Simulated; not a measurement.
# How long does CCSD(T) take for BSi3H8Cl?

BSi3H8Cl has 13 atoms, and is taken here as neutral and with spin multiplicity 1. A run at the CCSD(T)/def2-TZVPP level (311 basis functions) needed 7.2 min, on 4 threads of an Intel Xeon Platinum 8259CL (Cascade Lake). Every run below took under ten minutes.

Neighbour distances include: Si–Cl 2.14 Å, Si–Si 2.34 to 2.35 Å, B–Cl 2.10 Å, B–Si 2.02 Å. Single points, computed with an electronic-structure code. Each one ran with 4 threads of an Intel Xeon Platinum 8259CL (Cascade Lake).

| Method | Basis | Energy (hartree) | Correlation energy (hartree) | HOMO–LUMO gap (eV) | Dipole (D) | Wall time | Notes |
| --- | --- | --- | --- | --- | --- | --- | --- |
| BLYP-D4 | def2-TZVPP (311 functions) | −1358.38072 | – | 4.39 | – | 3.4 s |  |
| revPBE-D4 | def2-TZVPP (311 functions) | −1358.16342 | – | 4.40 | – | 4.2 s |  |
| B97M-V | def2-TZVPP (311 functions) | −1358.07300 | – | 4.84 | – | 14 s |  |
| r²SCAN-D4 | def2-TZVPP (311 functions) | −1358.27365 | – | 4.84 | 2.47 | 7.5 s | also forces |
| HSE06-D4 | def2-TZVPP (311 functions) | −1357.82484 | – | 5.51 | – | 8.0 s |  |
| LC-ωPBE | def2-TZVPP (311 functions) | −1357.98065 | – | 10.95 | – | 6.0 s |  |
| PBE0-D4 | def2-TZVPP (311 functions) | −1357.85589 | – | 6.27 | – | 6.5 s |  |
| PBE-QIDH | def2-TZVPP (311 functions) | −1357.49779 | – | – | – | 9.0 s | 21 frozen orbitals |
| MP2 | def2-QZVPP (577 functions) | −1356.47031 | −0.73713 | – | – | 35 s | 21 frozen orbitals |
| RPA@PBE | def2-TZVPP (311 functions) | −1356.89629 | −1.27922 | – | – | 7.0 s | 21 frozen orbitals |
| CCSD(T) | def2-TZVPP (311 functions) | −1356.49177 | −0.79899 | – | – | 7.2 min | 21 frozen orbitals |

On like hardware and at like settings, PBE-QIDH/def2-TZVPP took about 2.6 times as long as BLYP-D4/def2-TZVPP, RPA@PBE/def2-TZVPP about 2.1 times and CCSD(T)/def2-TZVPP about 130 times. No ratio to BLYP-D4/def2-TZVPP is drawn for r²SCAN-D4/def2-TZVPP or MP2/def2-QZVPP, since the runs differ in settings.

The CCSD(T)/def2-TZVPP run was launched with `dft run in.yaml --threads 4 --pin off --events-out ev --progress --plain --max-ram 10444MiB`.

Times are wall-clock times, each measured once on a shared host, where other jobs can slow it. The program was a development build of December 2026, and later builds may differ in speed. Unless noted, its times include a search for a lower state from other starts. Results belong to these settings; their convergence is not shown here.
